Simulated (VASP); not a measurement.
# MgZn3O4: results and run times by method

The system is a periodic cell of composition MgZn3O4. A run at the HSE06 level (64 atoms, 1×1×1 k mesh) took 15 min in VASP, on one NVIDIA H100 GPU and 1 MPI rank on an AMD EPYC 7R13 (Zen 3).

Cell: 64 atoms, space group P1, edges of 8.507 Å, angles of 90°, 9.62 Å³ per atom. Single points with forces and stress, computed with VASP 6.6.1. Settings: plane waves to 520 eV with PAW (Mg, O, Zn); no spin polarisation.
- PBEsol (1×1×1 shifted mesh; symmetry off): 62 min with 1 MPI rank on an Intel Xeon Platinum 8259CL (Cascade Lake); gap 2.73 eV, pressure 0.8 GPa, largest force 0.093 eV/Å
- HSE06 (1×1×1 mesh; PRECFOCK = Fast): 15 min on one NVIDIA H100 GPU and 1 MPI rank on an AMD EPYC 7R13 (Zen 3); gap 3.25 eV, pressure 1.5 GPa, largest force 0.179 eV/Å

No ratio is drawn from the two times, since the runs differ in hardware and settings. The time of HSE06 includes a first step with PBE, which took 86 s. A busy host probably lengthened the run of HSE06.

Each step of the HSE06 run was launched with `mpirun -np 1 vasp_gam > vasp.out`.

Times are wall-clock times, each measured once on a host shared with other jobs, which makes it rough. Other jobs may have used the GPU too. Gaps are read on the k mesh, which can miss the band edges. The 1×1×1 mesh is coarse, and a denser one would cost more. The results hold for the settings shown, and need not be converged.
